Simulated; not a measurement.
# The cost of calculations on Ga4P4H14

Ga4P4H14 has 22 atoms, and is taken here with a charge of −1 and with spin multiplicity 2. A run at the PBE0-D4/def2-TZVP level (424 basis functions) took 9.6 s, on one NVIDIA H100 GPU and 2 threads of an AMD EPYC 7R13 (Zen 3). Every run below took under a minute.

Neighbour distances: Ga–P 2.39 to 2.48 Å, Ga–H 1.57 to 1.58 Å, P–H 1.43 Å. Single points, computed with an electronic-structure code. Settings: def2-TZVP (424 functions); unrestricted; no search from other starts; density fitting. Each one ran with one NVIDIA H100 GPU and 2 threads of an AMD EPYC 7R13 (Zen 3).

| Method | Energy (hartree) | Wall time | Notes |
| --- | --- | --- | --- |
| PBE-D4 | −9071.61044 | 14 s | started from an earlier run |
| BHLYP-D4 | −9073.31249 | 12 s | started from an earlier run |
| PBE0-D4 | −9071.89620 | 9.6 s |  |

No ratio to PBE-D4 is drawn for BHLYP-D4 or PBE0-D4, because of different settings or a start from an earlier run. The highest filled level lies above zero in at least one run, where the extra charge is then held only by the finite basis.

The PBE0-D4 run was launched with `dft run in.yaml --threads 2 --pin off --events-out ev --progress --plain --max-ram 22528MiB --backend cuda --devices 0, --max-vram 18GiB`.

Times are wall-clock times, each measured once on a shared host, where other jobs can slow it. Other jobs may have used the GPU too. The program was a development build of December 2026, and later builds may differ in speed. Results belong to these settings; their convergence is not shown here.
